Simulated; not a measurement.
# The cost of calculations on TiH4O4

TiH4O4 has 9 atoms, and is taken here as neutral and with spin multiplicity 1. A run at the CCSD(T)/def2-TZVP level (193 basis functions) needed 3.8 min, on 2 threads of an Arm Neoverse V1, building on an earlier run. Every run below took under five minutes.

Neighbour distances: Ti–O 1.64 to 2.17 Å, O–O 1.46 Å, Ti–H 2.14 to 2.26 Å, O–H 0.98 to 0.99 Å. Single points, computed with an electronic-structure code. Settings: def2-TZVP (193 functions); no search from other starts; started from an earlier run. Each run used 2 threads of an Arm Neoverse V1.
- PBE-D4 (also forces): 4.4 s; energy −1152.42031 hartree, HOMO–LUMO gap 2.14 eV, dipole 6.22 D
- B97M-V: 15 s; energy −1152.61257 hartree, HOMO–LUMO gap 2.56 eV
- r²SCAN-D4: 6.5 s; energy −1152.76037 hartree, HOMO–LUMO gap 2.50 eV
- CAM-B3LYP-D4: 6.0 s; energy −1152.84800 hartree, HOMO–LUMO gap 7.20 eV
- PBE0-D4: 5.0 s; energy −1152.38852 hartree, HOMO–LUMO gap 4.67 eV
- CCSD(T) (9 frozen orbitals): 3.8 min; energy −1151.72377 hartree, correlation energy −1.47575 hartree

No ratio to PBE-D4 is drawn for the higher levels, since the runs differ in settings.

The CCSD(T) run was launched with `dft run in.yaml --threads 2 --pin off --events-out ev --progress --plain --max-ram 4352MiB`.

Each time is the wall time of a single run on a host shared with other jobs, which makes it rough. The program was a development build of December 2026, and later builds may differ in speed. The results hold for the settings shown, and need not be converged.
